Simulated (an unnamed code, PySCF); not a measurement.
# Timings for CH10GeSSi2: r²SCAN and more

CH10GeSSi2 (SMILES C[S][GeH2][SiH2][SiH3]) has 15 atoms, and is taken here as neutral and with spin multiplicity 1.

Neighbour distances include: Ge–S 2.23 Å, Ge–Si 2.37 Å, Si–Si 2.32 Å, C–S 1.83 Å. Single points, computed with the unnamed code. Each one ran with 4 threads of an Arm Neoverse N1.
- r²SCAN-D4 (def2-SVP, 150 functions; no search from other starts): 3.9 s; energy −3097.60303 hartree
- HF (STO-3G, 60 functions): 0.40 s; energy −3059.43841 hartree

No cost ratio is given, since the runs differ in settings.

Another geometry was used too. Neighbour distances include: Ge–S 2.25 Å, Ge–Si 2.47 Å, Si–Si 2.35 Å, C–S 1.80 Å. The geometry need not be a minimum. NMR calculation, computed with PySCF 2.14.0 (with in-house routines). Settings: pcSseg-1 (180 functions); density fitting. PBE0 result: mean C shielding 175.9 ppm, mean H shielding 28.39 ppm, HOMO–LUMO gap 5.47 eV.

The r²SCAN-D4/def2-SVP run was launched with `dft run input.yaml --threads 4 --pin off --max-ram 7830MiB --events-out events.jsonl --progress --plain --runs-dir runs`.

Times are wall-clock times, each measured once on a host shared with other jobs, which makes it rough. The unnamed code was a development build of December 2026, and later builds may differ in speed. Unless noted, its times include a search for a lower state from other starts. The results hold for the settings shown, and need not be converged.
